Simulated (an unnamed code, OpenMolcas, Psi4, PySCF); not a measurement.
# SiHCl2F: results and run times by method

SiHCl2F has 5 atoms, and is taken here with a charge of −1 and with spin multiplicity 2. A run at the CCSD(T)/def2-SVPD level (109 basis functions) finished in 65 s in the unnamed code, on 1 thread of an AMD EPYC 9R45 (Zen 5). Every run below took under five minutes.

Neighbour distances: Si–Cl 2.02 Å, Si–F 1.58 Å, Si–H 1.47 Å. Single points, computed with the unnamed code. Settings: def2-SVPD (109 functions); unrestricted. Each one ran with 1 thread of an AMD EPYC 9R45 (Zen 5).

| Method | Energy (hartree) | Correlation energy (hartree) | Wall time | Notes |
| --- | --- | --- | --- | --- |
| PBE | −1309.39194 | – | 8.1 s |  |
| revPBE | −1309.74227 | – | 9.0 s |  |
| r²SCAN | −1309.88330 | – | 46 s |  |
| HF | −1307.59733 | – | 14 s |  |
| B3LYP | −1310.05625 | – | 20 s |  |
| PBE0 | −1309.48917 | – | 19 s |  |
| ωB97M-V | −1309.91840 | – | 2.3 min |  |
| PBE-QIDH | −1309.16224 | – | 30 s | 16 frozen orbitals |
| MP2 | −1308.19408 | −0.59675 | 11 s | 16 frozen orbitals |
| RPA@PBE | −1308.49780 | −0.94978 | 16 s | 16 frozen orbitals |
| CCSD(T) | −1308.24480 | −0.64747 | 65 s | 16 frozen orbitals |

No ratio to PBE is drawn for the higher levels, because of different settings or searches for a lower state. The highest filled level lies above zero in at least one run, where the extra charge is then held only by the finite basis. MP2 gives 92 % of the correlation energy of CCSD(T).

The geometry is the same as above. Single points, run with Psi4 1.11. Settings: def2-SVPD (109 functions); unrestricted.

| Method | Energy (hartree) | Correlation energy (hartree) | Notes |
| --- | --- | --- | --- |
| PBE | −1309.39194 | – | also forces |
| r²SCAN | −1309.88311 | – |  |
| HF | −1307.58249 | – | also forces |
| B3LYP | −1310.05625 | – | also forces |
| DSD-PBEP86 | −1308.87895 | – | 16 frozen orbitals; density fitting for correlation |
| MP2 | −1308.18498 | −0.60249 | 16 frozen orbitals |
| MP3 | −1308.21145 | −0.62896 | 16 frozen orbitals |

The highest filled level lies above zero in at least one run, where the extra charge is then held only by the finite basis.

The geometry is the same as above. Single points, computed with PySCF 2.14.0. Settings: def2-SVPD (109 functions); unrestricted. Hardware for each run: 1 thread of an Arm Neoverse V1.

| Method | Energy (hartree) | Notes |
| --- | --- | --- |
| PBE | −1309.39194 |  |
| r²SCAN | −1309.88328 |  |
| PBE0 | −1309.48917 |  |
| B2PLYP | −1309.52343 | 16 frozen orbitals |

The highest filled level lies above zero in at least one run, where the extra charge is then held only by the finite basis.

The geometry is the same as above. Single points, run with OpenMolcas 26.06. Settings: def2-SVPD (109 functions); unrestricted. Each run used 1 thread of an AMD EPYC 7R43 (Zen 3).

| Method | Energy (hartree) |
| --- | --- |
| PBE | −1309.39194 |
| r²SCAN | −1309.88328 |
| HF | −1307.59733 |
| PBE0 | −1309.48917 |

The highest filled level lies above zero in at least one run, where the extra charge is then held only by the finite basis.

The CCSD(T) run was launched with `dft run molecule.yaml --threads 1 --pin off --max-ram 3480MiB --events-out events.jsonl --progress --plain --runs-dir runs`.

Each time is the wall time of a single run on a shared host, where other jobs can slow it. The unnamed code was a development build of December 2026, and later builds may differ in speed. Unless noted, its times include a search for a lower state from other starts. Results belong to these settings; their convergence is not shown here.
